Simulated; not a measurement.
# How long does PBE0 take for C2H5AlO?

C2H5AlO has 9 atoms, and is taken here with a charge of −1 and with spin multiplicity 2. A run at the PBE0/def2-TZVPD level (202 basis functions) finished in 4.2 s, on 2 threads of an Arm Neoverse V2. Every run below took under a minute.

Neighbour distances include: Al–O 1.71 Å, Al–C 1.94 Å, C–C 1.35 Å, Al–H 1.59 Å. Single point, computed with an electronic-structure code. Settings: def2-TZVPD (202 functions); unrestricted; no search from other starts. PBE0 took 4.2 s on 2 threads of an Arm Neoverse V2. Result: energy −396.65766 hartree.

Another geometry was used too. Neighbour distances include: Al–O 1.70 Å, Al–C 1.93 Å, C–C 1.34 Å, Al–H 1.59 Å. Single point, computed with an electronic-structure code. Settings: def2-SVPD (127 functions); unrestricted. PBE took 21 s on 2 threads of an AMD EPYC. Result: energy −396.37588 hartree.

The PBE0/def2-TZVPD run was launched with `dft run input.yaml --threads 2 --pin off --max-ram 4350MiB --events-out events.jsonl --progress --plain --runs-dir runs`.

Times are wall-clock times, each measured once on a shared host, where other jobs can slow it. The program was a development build of December 2026, and later builds may differ in speed. Unless noted, its times include a search for a lower state from other starts. Results belong to these settings; their convergence is not shown here.
